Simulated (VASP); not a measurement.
How long does r²SCAN take for Zr3Co2Si4O7?

The system is an interface cell of composition Zr3Co2Si4O7. A run at the r²SCAN+rVV10 level (16 atoms, 12×12×1 k mesh) needed 71 min in VASP, with 1 MPI rank on an AMD EPYC (Zen 5).

Starting cell: 16 atoms, edges of 3.581, 3.581 and 27.396 Å, angles of 90°, 90° and 120°. Relaxation of the atoms, computed with VASP 6.6.1. Settings: plane waves to 520 eV with PAW (Co, O, Si, Zr_sv); an 8×8×1 k mesh; no spin polarisation. PBEsol took 2.8 h with 1 MPI rank on an AMD EPYC (Zen 5). Result: no gap.

Another structure of this composition: 16 atoms, edges of 3.591, 3.591 and 26.866 Å, angles of 90°, 90° and 120°. Single point with forces and stress, run with VASP 6.6.1. Settings: plane waves to 580 eV with PAW (Co, O, Si, Zr_sv); a 12×12×1 k mesh; no spin polarisation. r²SCAN+rVV10 took 71 min with 1 MPI rank on an AMD EPYC (Zen 5). Result: no gap, largest force 0.047 eV/Å.

The time of r²SCAN+rVV10 includes a first step with PBE, which took 19 min.

Each step of the r²SCAN+rVV10 run was launched with:
    mpirun -np 1 vasp_std > vasp.out

Each time is the wall time of a single run on a host shared with other jobs, which makes it rough. Results belong to these settings; their convergence is not shown here.
